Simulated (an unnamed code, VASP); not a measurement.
# How long does r²SCAN take for Pt3In3Al6P3?

The system is an interface cell of composition Pt3In3Al6P3. A relaxation of the atoms and part of the cell at the r²SCAN level (15 atoms, 9×9×2 k mesh) took 5.4 min in the unnamed code, on 4 threads of an Intel Xeon 6975P-C (Granite Rapids).

Cell: 15 atoms, edges of 4.157, 4.157 and 32.448 Å, angles of 90°. Single point with forces and stress, computed with VASP 6.6.1. Settings: plane waves to 400 eV with PAW (Al, In_d, P, Pt); an 8×8×1 k mesh; no spin polarisation; PBEsol. Result: no gap, largest force 0.014 eV/Å.

Another structure of this composition, at the start: 15 atoms, edges of 3.886, 3.886 and 18.391 Å, angles of 90°. Relaxation of the atoms and part of the cell, run with the unnamed code. Further output: populations. Settings: plane waves to 500 eV with PAW; a 9×9×2 k mesh; no spin polarisation. r²SCAN took 5.4 min on 4 threads of an Intel Xeon 6975P-C (Granite Rapids). Result: no gap.

The r²SCAN run was launched with `dft run input.yaml --threads 4 --pin off --max-ram 10240MiB --backend cpu --events-out ev --progress --plain --runs-dir out`.

Times are wall-clock times, each measured once on a host shared with other jobs, which makes it rough. The unnamed code was a development build of December 2026, and later builds may differ in speed. The results hold for the settings shown, and need not be converged.
